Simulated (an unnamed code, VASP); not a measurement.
# How long does HSE06 take for Mg16HO15?

The system is a supercell of composition Mg16HO15 with a charge of +1 per cell. A run at the HSE06 level (32 atoms, 1×1×1 shifted k mesh) took 14 s in the unnamed code, on 8 threads of an AMD EPYC 7R43 (Zen 3), building on an earlier run.

Cell: 32 atoms, edges of 7.369 Å, angles of 109.5°, 9.63 Å³ per atom. Single points with forces, run with the unnamed code. Settings: a 1×1×1 shifted k mesh; no spin polarisation. Each one ran with 8 threads of an AMD EPYC 7R43 (Zen 3).

| Method | Basis | Gap (eV) | Largest force (eV/Å) | Wall time | Notes |
| --- | --- | --- | --- | --- | --- |
| LDA | PAW (an earlier set), 420 eV | 6.27 | 0.173 | 1.9 s |  |
| PBE | PAW (an earlier set), 550 eV | 6.36 | 0.012 | 2.6 s |  |
| r²SCAN | PAW (an earlier set), 500 eV | 7.16 | 0.118 | 3.0 s |  |
| HSE06 | PAW (an earlier set), 420 eV | 8.09 | 0.162 | 14 s | started from an earlier run; also populations and analysis of states |

No ratio to PBE is drawn for r²SCAN or HSE06, since the runs differ in settings. The gap is 1.82 eV wider with HSE06 than with LDA.

The cell is the same as above. Single points with forces and stress, run with VASP 6.6.1. Settings: plane waves to 520 eV with PAW (H, Mg, O); a 1×1×1 shifted k mesh; no spin polarisation.

| Method | Largest force (eV/Å) | Notes |
| --- | --- | --- |
| PBE | 0.034 | symmetry off |
| r²SCAN | 0.156 |  |
| HSE06 | 0.168 | PRECFOCK = Fast; symmetry off |

The HSE06 (unnamed code) run was launched with `dft run input.yaml --threads 8 --pin off --max-ram 18841MiB --backend cpu --events-out ev --progress --plain --runs-dir out`.

Times are wall-clock times, each measured once on a shared host, where other jobs can slow it. The unnamed code was a development build of December 2026, and later builds may differ in speed. Gaps lie between the cell's highest filled and lowest empty level on the k mesh. The 1×1×1 mesh is coarse, and a denser one would cost more. Results belong to these settings; their convergence is not shown here.
